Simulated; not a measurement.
# What PBE and CCSD(T) cost for C2H8BFSi

C2H8BFSi (SMILES CB[SiH](C)F) has 13 atoms, and is taken here as neutral and with spin multiplicity 1. A run at the CCSD(T)/def2-TZVPP level (278 basis functions) finished in 3.5 min, on 4 threads of an Arm Neoverse V1. Every run below took under five minutes.

Neighbour distances include: Si–F 1.61 Å, Si–C 1.87 Å, B–Si 2.01 Å, B–C 1.55 Å. Single points, computed with an electronic-structure code. Each one ran with 4 threads of an Arm Neoverse V1.

| Method | Basis | Energy (hartree) | Correlation energy (hartree) | HOMO–LUMO gap (eV) | Dipole (D) | Wall time | Notes |
| --- | --- | --- | --- | --- | --- | --- | --- |
| PBE-D4 | def2-TZVPP (278 functions) | −494.95376 | – | 3.53 | 2.27 | 2.8 s | also forces |
| r²SCAN-D4 | def2-TZVPP (278 functions) | −495.22332 | – | 4.10 | 2.29 | 5.5 s | also forces |
| B3LYP-D4 | def2-TZVPP (278 functions) | −495.40941 | – | 5.39 | 2.27 | 5.5 s | also forces |
| PBE0-D4 | def2-TZVPP (278 functions) | −495.00876 | – | 5.76 | – | 3.2 s |  |
| ωB97X-V | def2-TZVPP (278 functions) | −495.25305 | – | 10.32 | – | 9.0 s |  |
| B2PLYP | def2-TZVPP (278 functions) | −495.07880 | – | – | – | 6.5 s | 9 frozen orbitals |
| MP2 | def2-QZVPP (538 functions) | −494.51077 | −0.88670 | – | – | 27 s | 9 frozen orbitals |
| CCSD(T) | def2-TZVPP (278 functions) | −494.51363 | −0.90856 | – | – | 3.5 min | 9 frozen orbitals |

At the same numerical settings on the same kind of machine, r²SCAN-D4/def2-TZVPP took about 2.0 times as long as PBE-D4/def2-TZVPP, and B3LYP-D4/def2-TZVPP about 2.0 times. No ratio to PBE-D4/def2-TZVPP is drawn for the other higher levels, since the runs differ in settings.

The CCSD(T)/def2-TZVPP run was launched with `dft run in.yaml --threads 4 --pin off --events-out ev --progress --plain --max-ram 10444MiB`.

Times are wall-clock times, each measured once on a host shared with other jobs, which makes it rough. The times of the program are those of a development build of December 2026. Unless noted, its times include a search for a lower state from other starts. Results belong to these settings; their convergence is not shown here.
